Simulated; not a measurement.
# CHFGaOS: results and run times by method

CHFGaOS has 6 atoms, and is taken here with a charge of +1 and with spin multiplicity 1. A run at the r²SCAN-D4/def2-SVP level (97 basis functions) finished in 1.1 s, on 1 thread of an AMD EPYC 9R45 (Zen 5). Every run below took under ten seconds.

Neighbour distances: Ga–O 2.35 Å, C–S 1.52 Å, C–O 1.18 Å, F–H 0.95 Å. No bond of normal length joins CGaOS and HF, which come within 2.47 Å. Single points, run with an electronic-structure code. Each run used 1 thread of an AMD EPYC 9R45 (Zen 5).

| Method | Basis | Energy (hartree) | HOMO–LUMO gap (eV) | Wall time | Notes |
| --- | --- | --- | --- | --- | --- |
| r²SCAN-D4 | def2-SVP (97 functions) | −2535.92944 | 4.76 | 1.1 s | no search from other starts |
| HF | STO-3G (43 functions) | −2503.65808 | – | 1.0 s |  |

No cost ratio is given, since the runs differ in settings.

The r²SCAN-D4/def2-SVP run was launched with `dft run input.yaml --threads 1 --pin off --max-ram 2610MiB --events-out events.jsonl --progress --plain --runs-dir runs`.

Times are wall-clock times, each measured once on a host shared with other jobs, which makes it rough. The times of the program are those of a development build of December 2026. Unless noted, its times include a search for a lower state from other starts. The results hold for the settings shown, and need not be converged.
